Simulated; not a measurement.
# C7H5BrO2: results and run times by method

C7H5BrO2 (SMILES O=C(O)c1ccc(Br)cc1) has 15 atoms, and is taken here as neutral and with spin multiplicity 1. A run at the CCSD(T)/def2-TZVPP level (397 basis functions) took 21 s, on one NVIDIA H100 GPU and 4 threads of an AMD EPYC 7R13 (Zen 3). Every run below took under a minute.

Neighbour distances include: C–Br 1.88 Å, C–O 1.20 to 1.34 Å, C–C 1.38 to 1.48 Å, O–H 0.97 Å. Single points, computed with an electronic-structure code. Hardware for each run: one NVIDIA H100 GPU and 4 threads of an AMD EPYC 7R13 (Zen 3).

| Method | Basis | Energy (hartree) | Correlation energy (hartree) | HOMO–LUMO gap (eV) | Dipole (D) | Wall time | Notes |
| --- | --- | --- | --- | --- | --- | --- | --- |
| BLYP-D4 | def2-TZVPP (397 functions) | −2994.48792 | – | 3.80 | – | 2.3 s |  |
| revPBE-D4 | def2-TZVPP (397 functions) | −2994.26455 | – | 3.85 | – | 2.2 s |  |
| B97M-V | def2-TZVPP (397 functions) | −2994.06314 | – | 4.26 | – | 4.8 s |  |
| r²SCAN-D4 | def2-TZVPP (397 functions) | −2994.31634 | – | 4.15 | 1.44 | 3.1 s | also forces |
| HSE06-D4 | def2-TZVPP (397 functions) | −2993.77087 | – | 4.92 | – | 2.8 s |  |
| PBE0-D4 | def2-TZVPP (397 functions) | −2993.78853 | – | 5.68 | – | 2.8 s |  |
| r²SCANh-D4 | def2-TZVPP (397 functions) | −2994.29178 | – | 4.84 | – | 2.9 s |  |
| B2PLYP | def2-TZVPP (397 functions) | −2993.83911 | – | – | – | 3.4 s | 18 frozen orbitals |
| MP2 | def2-QZVPP (752 functions) | −2992.63483 | −2.24977 | – | – | 9.0 s | 18 frozen orbitals |
| RPA@PBE | def2-TZVPP (397 functions) | −2993.00020 | −2.78734 | – | – | 3.5 s | 18 frozen orbitals |
| CCSD(T) | def2-TZVPP (397 functions) | −2992.24834 | −1.92979 | – | – | 21 s | 18 frozen orbitals |

No ratio to BLYP-D4/def2-TZVPP is drawn for the higher levels, because of different settings or a GPU on a shared host.

The CCSD(T)/def2-TZVPP run was launched with `dft run in.yaml --threads 4 --pin off --events-out ev --progress --plain --max-ram 41984MiB --backend cuda --devices 0, --max-vram 37GiB`.

Times are wall-clock times, each measured once on a shared host, where other jobs can slow it. Other jobs may have used the GPU too. The times of the program are those of a development build of December 2026. Unless noted, its times include a search for a lower state from other starts. Results belong to these settings; their convergence is not shown here.
